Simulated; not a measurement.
# AlSi2H6: results and run times by method

AlSi2H6 (SMILES [SiH2][AlH][SiH3]) has 9 atoms, and is taken here as neutral and with spin multiplicity 2. A run at the CCSD(T)/def2-SVP level (84 basis functions) needed 4.5 s, on 2 threads of an Intel Xeon Platinum 8259CL (Cascade Lake). Every run below took under ten seconds.

Neighbour distances: Al–Si 2.38 to 2.45 Å, Si–H 1.49 to 1.50 Å, Al–H 1.59 Å. Single points, computed with an electronic-structure code. Settings: unrestricted. Each run used 2 threads of an Intel Xeon Platinum 8259CL (Cascade Lake).
- PBE0 (def2-TZVPD, 183 functions; also forces): 8.4 s; energy −824.61982 hartree, dipole 0.49 D
- MP2 (def2-TZVPP, 210 functions; 15 frozen orbitals): 5.4 s; energy −823.56716 hartree, correlation energy −0.31282 hartree
- CCSD(T) (def2-SVP, 84 functions; 15 frozen orbitals): 4.5 s; energy −823.28440 hartree, correlation energy −0.31919 hartree

No ratio to PBE0/def2-TZVPD is drawn for MP2/def2-TZVPP or CCSD(T)/def2-SVP, since the runs differ in settings.

Another geometry was used too. Neighbour distances: Al–Si 2.39 to 2.44 Å, Si–H 1.48 to 1.49 Å, Al–H 1.58 Å. Single point, run with an electronic-structure code. Settings: def2-SVP (84 functions); unrestricted; no search from other starts. r²SCAN-D4 took 2.2 s on 2 threads of an Intel Xeon Platinum 8259CL (Cascade Lake). Result: energy −824.59757 hartree.

The CCSD(T)/def2-SVP run was launched with `dft run input.yaml --threads 2 --pin off --max-ram 4350MiB --events-out events.jsonl --progress --plain --runs-dir runs`.

Times are wall-clock times, each measured once on a host shared with other jobs, which makes it rough. The program was a development build of December 2026, and later builds may differ in speed. Unless noted, its times include a search for a lower state from other starts. Results belong to these settings; their convergence is not shown here.
